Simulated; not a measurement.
# C2H3BO at 8 levels of theory: results, times and hardware

C2H3BO has 7 atoms, and is taken here with a charge of +1 and with spin multiplicity 2. A run at the CCSD(T)/def2-TZVPP level (166 basis functions) needed 41 s, on 2 threads of an Intel Xeon 6975P-C (Granite Rapids). Every run below took under a minute.

Neighbour distances include: C–O 1.39 Å, B–O 1.43 Å, C–C 1.35 Å, B–C 1.53 to 1.78 Å. Single points, run with an electronic-structure code. Settings: unrestricted. Each run used 2 threads of an Intel Xeon 6975P-C (Granite Rapids).

| Method | Basis | Energy (hartree) | Correlation energy (hartree) | Wall time | Notes |
| --- | --- | --- | --- | --- | --- |
| PBE-D4 | def2-TZVPP (166 functions) | −177.54316 | – | 1.6 s |  |
| r²SCAN-D4 | def2-TZVPP (166 functions) | −177.66320 | – | 2.6 s |  |
| B3LYP-D4 | def2-TZVPP (166 functions) | −177.77084 | – | 1.9 s |  |
| PBE0-D4 | def2-TZVPP (166 functions) | −177.55290 | – | 1.9 s |  |
| ωB97M-V | def2-TZVPP (166 functions) | −177.69608 | – | 4.9 s |  |
| B2PLYP | def2-TZVPP (166 functions) | −177.61672 | – | 2.9 s | 4 frozen orbitals |
| MP2 | def2-QZVPP (318 functions) | −177.38103 | −0.62937 | 12 s | 4 frozen orbitals |
| CCSD(T) | def2-TZVPP (166 functions) | −177.38681 | −0.64304 | 41 s | 4 frozen orbitals |

No ratio to PBE-D4/def2-TZVPP is drawn for the higher levels, because of different settings or searches for a lower state.

The CCSD(T)/def2-TZVPP run was launched with `dft run in.yaml --threads 2 --pin off --events-out ev --progress --plain --max-ram 4352MiB`.

Times are wall-clock times, each measured once on a host shared with other jobs, which makes it rough. The program was a development build of December 2026, and later builds may differ in speed. Unless noted, its times include a search for a lower state from other starts. The results hold for the settings shown, and need not be converged.
